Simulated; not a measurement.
The cost of calculations on K3HF4

The system is a crystal of composition K3HF4. A run at the r²SCAN level (8 atoms, 4×6×4 k mesh) took 40 s, on 1 thread of an Intel Xeon Platinum 8259CL (Cascade Lake). Every run below took under five minutes.

Cell: 8 atoms, space group Pm, edges of 5.769, 3.972 and 7.474 Å, angles of 90°, 102.7° and 90°, 20.88 Å³ per atom. Single points with forces and stress, computed with an electronic-structure code. Settings: a 4×6×4 k mesh; no spin polarisation. Hardware for each run: 1 thread of an Intel Xeon Platinum 8259CL (Cascade Lake).

Method  Basis        Gap (eV)  Pressure (GPa)  Largest force (eV/Å)  Wall time  Notes
PBE     PAW, 420 eV  4.78      0.0             0.007                 3.2 min    also bands on a path, DOS, Bader charges, populations and fields on a grid
r²SCAN  PAW, 500 eV  5.43      −1.3            0.304                 40 s

No ratio is drawn from the two times, since the runs differ in settings.

The r²SCAN run was launched with:
    dft run input.yaml --threads 1 --pin off --max-ram 2560MiB --backend cpu --events-out ev --progress --plain --runs-dir out

Each time is the wall time of a single run on a host shared with other jobs, which makes it rough. The times of the program are those of a development build of December 2026. Gaps are read on the k mesh, which can miss the band edges. The results hold for the settings shown, and need not be converged.
